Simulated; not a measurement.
# The cost of calculations on C2H6ClMoNO

C2H6ClMoNO has 12 atoms, and is taken here as neutral and with spin multiplicity 1. A run at the CCSD(T)/def2-SVP level (135 basis functions) finished in 74 s, on 2 threads of an Arm Neoverse V2. Every run below took under five minutes.

Neighbour distances include: Mo–Cl 2.29 Å, Mo–O 1.84 Å, Mo–N 1.62 Å, Mo–C 2.10 Å. Single points, run with an electronic-structure code. Settings: core potential. Hardware for each run: 2 threads of an Arm Neoverse V2.

| Method | Basis | Energy (hartree) | Correlation energy (hartree) | Wall time | Notes |
| --- | --- | --- | --- | --- | --- |
| MP2 | def2-TZVPP (306 functions) | −737.31000 | −1.60922 | 20 s | 9 frozen orbitals |
| CCSD(T) | def2-SVP (135 functions) | −736.52454 | −1.25947 | 74 s | 9 frozen orbitals |

No cost ratio is given, since the runs differ in settings.

Another geometry was used too. Neighbour distances include: Mo–Cl 2.18 Å, Mo–O 1.77 Å, Mo–N 1.71 Å, Mo–C 2.16 Å. Single point, run with an electronic-structure code. Settings: def2-SVP (135 functions); no search from other starts; core potential. r²SCAN-D4 took 4.5 s on 2 threads of an Arm Neoverse V2. Result: energy −737.86616 hartree, HOMO–LUMO gap 3.44 eV.

The CCSD(T)/def2-SVP run was launched with `dft run input.yaml --threads 2 --pin off --max-ram 6090MiB --events-out events.jsonl --progress --plain --runs-dir runs`.

Each time is the wall time of a single run on a host shared with other jobs, which makes it rough. The program was a development build of December 2026, and later builds may differ in speed. Unless noted, its times include a search for a lower state from other starts. Results belong to these settings; their convergence is not shown here.
